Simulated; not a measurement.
# Timings for C3H7In: HF and r²SCAN

C3H7In has 11 atoms, and is taken here as neutral and with spin multiplicity 1. A run at the r²SCAN-D4/def2-SVP level (103 basis functions) finished in 1.8 s, on 2 threads of an Arm Neoverse V2. Every run below took under ten seconds.

Neighbour distances: C–C 1.50 Å, In–H 2.03 Å, C–H 1.08 to 1.09 Å. No bond of normal length joins C3H6 and InH, which come within 2.55 Å. Single points, computed with an electronic-structure code. Each one ran with 2 threads of an Arm Neoverse V2.

| Method | Basis | Energy (hartree) | Wall time | Notes |
| --- | --- | --- | --- | --- |
| r²SCAN-D4 | def2-SVP (103 functions) | −308.50186 | 1.8 s | no search from other starts; core potential |
| HF | STO-3G (49 functions) | −5799.01706 | 0.32 s |  |

No cost ratio is given, since the runs differ in settings.

The r²SCAN-D4/def2-SVP run was launched with `dft run input.yaml --threads 2 --pin off --max-ram 4350MiB --events-out events.jsonl --progress --plain --runs-dir runs`.

Each time is the wall time of a single run on a shared host, where other jobs can slow it. The program was a development build of December 2026, and later builds may differ in speed. Unless noted, its times include a search for a lower state from other starts. The results hold for the settings shown, and need not be converged.
